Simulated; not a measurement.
SnHO at 3 levels of theory: results, times and hardware

SnHO (SMILES [O]=[SnH+]) has 3 atoms, and is taken here with a charge of +1 and with spin multiplicity 1. A run at the CCSD(T)/def2-TZVPP level (95 basis functions) took 16 s, on 1 thread of an AMD EPYC (Zen 3). Every run below took under a minute.

Neighbour distances: Sn–O 1.79 Å, Sn–H 1.88 Å. Single points, run with an electronic-structure code. Each run used 1 thread of an AMD EPYC (Zen 3).

Method     Basis                    Energy (hartree)  HOMO–LUMO gap (eV)  Wall time  Notes
r²SCAN-D4  def2-SVP (45 functions)  −289.69949        3.43                2.2 s      no search from other starts; core potential
HF         STO-3G (33 functions)    −6037.40064       –                   1.3 s

No cost ratio is given, since the runs differ in settings.

Another geometry was used too. Neighbour distances: Sn–O 1.79 Å, Sn–H 1.68 Å. Single point, computed with an electronic-structure code. Settings: def2-TZVPP (95 functions); core potential. CCSD(T) (5 frozen orbitals) took 16 s on 1 thread of an AMD EPYC (Zen 3). Result: energy −289.01219 hartree, correlation energy −0.57062 hartree.

The CCSD(T)/def2-TZVPP run was launched with:
    dft run input.yaml --threads 1 --pin off --max-ram 2610MiB --events-out events.jsonl --progress --plain --runs-dir runs

Times are wall-clock times, each measured once on a shared host, where other jobs can slow it. The times of the program are those of a development build of December 2026. Unless noted, its times include a search for a lower state from other starts. Results belong to these settings; their convergence is not shown here.
